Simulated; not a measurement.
# CH3AlF2O2: results and run times by method

CH3AlF2O2 (SMILES C=[O+][Al-]([OH])([F])[F]) has 9 atoms, and is taken here as neutral and with spin multiplicity 1. A run at the CCSD(T)/def2-SVP level (103 basis functions) finished in 9.0 s, on 2 threads of an Arm Neoverse V2. Every run below took under ten seconds.

Neighbour distances include: Al–F 1.67 Å, Al–O 1.72 to 1.96 Å, C–O 1.22 Å, O–H 0.96 Å. Single points, run with an electronic-structure code. Each run used 2 threads of an Arm Neoverse V2.

| Method | Basis | Energy (hartree) | Correlation energy (hartree) | HOMO–LUMO gap (eV) | Dipole (D) | Wall time | Notes |
| --- | --- | --- | --- | --- | --- | --- | --- |
| PBE0 | def2-SVPD (160 functions) | −631.83252 | – | 5.70 | 5.88 | 4.2 s | also forces |
| MP2 | def2-TZVPP (239 functions) | −631.76659 | −1.21064 | – | – | 4.2 s | 10 frozen orbitals |
| CCSD(T) | def2-SVP (103 functions) | −630.95351 | −0.97622 | – | – | 9.0 s | 10 frozen orbitals |

No ratio to PBE0/def2-SVPD is drawn for MP2/def2-TZVPP or CCSD(T)/def2-SVP, since the runs differ in settings.

Another geometry was used too. Neighbour distances include: Al–F 1.65 to 1.66 Å, Al–O 1.64 to 1.94 Å, C–O 1.20 Å, O–H 0.94 Å. Single point, computed with an electronic-structure code. Settings: def2-SVP (103 functions); no search from other starts. r²SCAN-D4 took 1.6 s on 2 threads of an Arm Neoverse V2. Result: energy −632.09347 hartree.

The CCSD(T)/def2-SVP run was launched with `dft run input.yaml --threads 2 --pin off --max-ram 4350MiB --events-out events.jsonl --progress --plain --runs-dir runs`.

Each time is the wall time of a single run on a host shared with other jobs, which makes it rough. The times of the program are those of a development build of December 2026. Unless noted, its times include a search for a lower state from other starts. Results belong to these settings; their convergence is not shown here.
